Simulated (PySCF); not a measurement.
# What CAM-B3LYP and PBE0 cost for C2H6FGeNO

C2H6FGeNO (SMILES CC(=O)[NH][GeH2][F]) has 12 atoms, and is taken here as neutral and with spin multiplicity 1. A TDDFT calculation at the PBE0/def2-SVPD level (192 basis functions) needed 26 s in PySCF, on 1 thread of an Arm Neoverse V2.

Neighbour distances include: Ge–F 1.66 Å, Ge–N 1.94 Å, C–O 1.22 Å, C–N 1.41 Å. TDDFT calculation with polarisability and fields on a grid, run with PySCF 2.14.0 (with in-house routines). Settings: def2-SVPD (192 functions); density fitting. CAM-B3LYP (5 singlets and 2 triplets) took 45 s on 1 thread of an AMD EPYC 7R43 (Zen 3). Result: lowest singlet excitation 5.14 eV, HOMO–LUMO gap 9.24 eV.

Another geometry was used too. Neighbour distances include: Ge–F 1.76 Å, Ge–N 1.86 Å, C–O 1.23 Å, C–N 1.34 Å. TDDFT calculation with polarisability, computed with PySCF 2.14.0 (with in-house routines). Settings: def2-SVPD (192 functions); density fitting. PBE0 (6 singlets and 2 triplets) took 26 s on 1 thread of an Arm Neoverse V2. Result: lowest singlet excitation 6.06 eV, HOMO–LUMO gap 8.24 eV.

Each time is the wall time of a single run on a shared host, where other jobs can slow it. Results belong to these settings; their convergence is not shown here.
